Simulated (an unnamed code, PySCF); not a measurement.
# C6H4O3 at 6 levels of theory: results, times and hardware

C6H4O3 (SMILES O=Cc1ccoc(=O)c1) has 13 atoms, and is taken here as neutral and with spin multiplicity 1. A run at the CCSD(T)/def2-SVP level (146 basis functions) took 52 s in the unnamed code, on 4 threads of an Arm Neoverse V1.

Neighbour distances: C–O 1.20 to 1.38 Å, C–C 1.35 to 1.48 Å, C–H 1.08 to 1.11 Å. NMR calculations, computed with PySCF 2.14.0 (with in-house routines). Settings: density fitting. Each one ran with 1 thread of an Arm Neoverse V2.

| Method | Basis | Mean C shielding (ppm) | Mean H shielding (ppm) | HOMO–LUMO gap (eV) | Notes |
| --- | --- | --- | --- | --- | --- |
| LDA | IGLO-II (222 functions) | 27.2 | 23.62 | 2.57 | continuum solvent, chloroform; also field gradients and a triplet excitation |
| PW91 | pcSseg-1 (173 functions) | 29.1 | 23.61 | 2.61 | continuum solvent, acetonitrile |
| PBE0 | pcSseg-1 (173 functions) | 34.9 | 23.91 | 4.44 | also field gradients, a triplet excitation and fields on a grid |

No ratio to LDA/IGLO-II is drawn for PBE0/pcSseg-1, since the runs differ in settings.

Another geometry was used too. Neighbour distances: C–O 1.20 to 1.39 Å, C–C 1.35 to 1.49 Å, C–H 1.09 to 1.12 Å. Single points, computed with the unnamed code. Each run used 4 threads of an Arm Neoverse V1.

| Method | Basis | Energy (hartree) | Correlation energy (hartree) | Wall time | Notes |
| --- | --- | --- | --- | --- | --- |
| MP2 | def2-TZVPP (335 functions) | −455.88523 | −1.60571 | 11 s | 9 frozen orbitals |
| CCSD(T) | def2-SVP (146 functions) | −455.13769 | −1.38686 | 52 s | 9 frozen orbitals |

No cost ratio is given, since the runs differ in settings.

Neighbour distances: C–O 1.20 to 1.38 Å, C–C 1.35 to 1.48 Å, C–H 1.08 to 1.11 Å. Single point, run with the unnamed code. Settings: def2-SVP (146 functions); no search from other starts. r²SCAN-D4 took 2.1 s on 4 threads of an Arm Neoverse V1. Result: energy −456.11335 hartree.

The CCSD(T)/def2-SVP run was launched with `dft run input.yaml --threads 4 --pin off --max-ram 7830MiB --events-out events.jsonl --progress --plain --runs-dir runs`.

Each time is the wall time of a single run on a host shared with other jobs, which makes it rough. The times of the unnamed code are those of a development build of December 2026. Unless noted, its times include a search for a lower state from other starts. Results belong to these settings; their convergence is not shown here.
